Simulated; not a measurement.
# Timings for C4H4F: r²SCAN and PBE0

C4H4F (SMILES C=CC=[C-]F) has 9 atoms, and is taken here with a charge of −1 and with spin multiplicity 3, which need not be its ground state. A run at the PBE0/def2-TZVPD level (224 basis functions) finished in 38 s, on 2 threads of an Intel Xeon at 2.5 GHz (Skylake/Cascade Lake). Every run below took under a minute.

Neighbour distances: C–F 1.42 Å, C–C 1.36 to 1.44 Å, C–H 1.09 to 1.10 Å. Single point, computed with an electronic-structure code. Settings: def2-TZVPD (224 functions); unrestricted. PBE0 took 38 s on 2 threads of an Intel Xeon at 2.5 GHz (Skylake/Cascade Lake). Result: energy −254.31494 hartree.

Another geometry was used too. Neighbour distances: C–F 1.47 Å, C–C 1.34 to 1.42 Å, C–H 1.08 to 1.10 Å. Single point, computed with an electronic-structure code. Settings: def2-SVPD (135 functions); unrestricted; no search from other starts. r²SCAN-D4 took 8.4 s on 2 threads of an Intel Xeon at 2.5 GHz (Skylake/Cascade Lake). Result: energy −254.18413 hartree.

The PBE0/def2-TZVPD run was launched with `dft run input.yaml --threads 2 --pin off --max-ram 4350MiB --events-out events.jsonl --progress --plain --runs-dir runs`.

Each time is the wall time of a single run on a shared host, where other jobs can slow it. The program was a development build of December 2026, and later builds may differ in speed. Unless noted, its times include a search for a lower state from other starts. Results belong to these settings; their convergence is not shown here.
